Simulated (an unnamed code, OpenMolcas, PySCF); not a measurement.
# BH2O: results and run times by method

BH2O (SMILES [BH]O) has 4 atoms, and is taken here as neutral and with spin multiplicity 4, which need not be its ground state. A run at the CCSD(T)/cc-pVTZ level (88 basis functions) finished in 29 s in the unnamed code, on 1 thread of an Arm Neoverse V1.

Neighbour distances: B–O 1.33 Å, O–H 0.96 Å, B–H 1.20 Å. Single points, run with the unnamed code. Settings: unrestricted.

| Method | Basis | Energy (hartree) | Correlation energy (hartree) | Wall time | Hardware | Notes |
| --- | --- | --- | --- | --- | --- | --- |
| PBE | cc-pVTZ (88 functions) | −100.87908 | – | 8.1 s | 1 thread, Arm Neoverse V1 |  |
| revPBE | cc-pVTZ (88 functions) | −100.97400 | – | 8.1 s | 1 thread, Arm Neoverse V1 |  |
| r²SCAN | cc-pVTZ (88 functions) | −100.95019 | – | 14 s | 1 thread, Arm Neoverse V1 |  |
| HF | cc-pVTZ (88 functions) | −100.48692 | – | 2.6 s | 1 thread, Arm Neoverse V1 |  |
| B3LYP | cc-pVTZ (88 functions) | −100.99959 | – | 5.4 s | 1 thread, Arm Neoverse V1 |  |
| HSE06 | cc-pVTZ (88 functions) | −100.87237 | – | 6.9 s | 1 thread, Arm Neoverse V1 |  |
| ωB97M-V | cc-pVTZ (88 functions) | −100.93842 | – | 34 s | 1 thread, Arm Neoverse V1 |  |
| PBE-QIDH | cc-pVTZ (88 functions) | −100.85228 | – | 6.0 s | 1 thread, Arm Neoverse V1 | 2 frozen orbitals |
| MP2 | cc-pVTZ (88 functions) | −100.75014 | −0.26322 | 2.4 s | 1 thread, Arm Neoverse V1 | 2 frozen orbitals |
| RPA@PBE | cc-pVTZ (88 functions) | −100.98576 | −0.56204 | 14 s | 1 thread, Arm Neoverse V1 | 2 frozen orbitals |
| CCSD(T) | cc-pVTZ (88 functions) | −100.78415 | −0.29723 | 29 s | 1 thread, Arm Neoverse V1 | 2 frozen orbitals |
| CCSDT | STO-3G (12 functions) | −99.13210 | −0.05512 | 0.30 s | 1 thread, Arm Neoverse V2 | 2 frozen orbitals |
| CCSDT(Q) | STO-3G (12 functions) | −99.13209 | −0.05511 | 0.42 s | 1 thread, Arm Neoverse V2 | 2 frozen orbitals |
| CCSDTQ | STO-3G (12 functions) | −99.13209 | −0.05510 | 12 s | 1 thread, Arm Neoverse V2 | 2 frozen orbitals |
| full CI | STO-3G (12 functions) | −99.13206 | – | 0.20 s | 1 thread, Arm Neoverse V2 | 2 frozen orbitals |

No ratio to PBE/cc-pVTZ is drawn for the higher levels, because of different hardware or settings or searches for a lower state. MP2/cc-pVTZ gives 89 % of the correlation energy of CCSD(T)/cc-pVTZ.

The geometry is the same as above. Single points, computed with OpenMolcas 26.06. Settings: cc-pVTZ (88 functions). Each run used 1 thread of an Intel Xeon Platinum 8375C (Ice Lake).

| Method | Energy (hartree) | Dipole (D) | Notes |
| --- | --- | --- | --- |
| PBE | −100.86821 | 7.60 | unrestricted |
| r²SCAN | −100.95019 | 2.20 | unrestricted |
| HF | −100.47038 | 0.75 | unrestricted |
| B3LYP | −100.99959 | 2.38 | unrestricted |
| CCSD(T) | −100.78526 | – | 2 frozen orbitals; restricted open-shell |

The geometry is the same as above. Single points, computed with PySCF 2.14.0. Settings: STO-6G (12 functions); unrestricted. Each one ran with 1 thread of an Arm Neoverse V1.

| Method | Energy (hartree) | Correlation energy (hartree) | Dipole (D) | Notes |
| --- | --- | --- | --- | --- |
| PBE0 | −100.40320 | – | 4.79 |  |
| B2PLYP | −100.32033 | – | – | 2 frozen orbitals |
| MP2 | −100.00488 | −0.05613 | – | 2 frozen orbitals |

The CCSD(T)/cc-pVTZ (unnamed code) run was launched with `dft run in.yaml --threads 1 --pin off --max-ram 3480MiB --events-out events.jsonl --progress --plain --runs-dir runs`.

Times are wall-clock times, each measured once on a shared host, where other jobs can slow it. The unnamed code was a development build of December 2026, and later builds may differ in speed. Unless noted, its times include a search for a lower state from other starts. The results hold for the settings shown, and need not be converged.
